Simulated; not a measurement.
Li2MgSiTe4 at 2 levels of theory: results, times and hardware

The system is a crystal of composition Li2MgSiTe4. A run at the r²SCAN level (8 atoms, 6×6×6 k mesh) finished in 45 s, on 2 threads of an Arm Neoverse V2.

Cell: 8 atoms, space group I-4, edges of 7.507 Å, angles of 129.3°, 129.3° and 74.6°, 30.88 Å³ per atom. Single points with forces and stress, run with an electronic-structure code. Settings: a 6×6×6 k mesh; no spin polarisation. Each run used 2 threads of an Arm Neoverse V2.

Method  Basis        Gap (eV)  Pressure (GPa)  Largest force (eV/Å)  Wall time  Notes
PBE     PAW, 420 eV  1.82      0.6             0.150                 28 s       also bands on a path
r²SCAN  PAW, 500 eV  2.14      0.0             0.002                 45 s

No cost ratio is given, since the runs differ in settings.

The r²SCAN run was launched with:
    dft run input.yaml --threads 2 --pin off --max-ram 3686MiB --backend cpu --events-out ev --progress --plain --runs-dir out

Times are wall-clock times, each measured once on a host shared with other jobs, which makes it rough. The times of the program are those of a development build of December 2026. Gaps are read on the k mesh, which can miss the band edges. The results hold for the settings shown, and need not be converged.
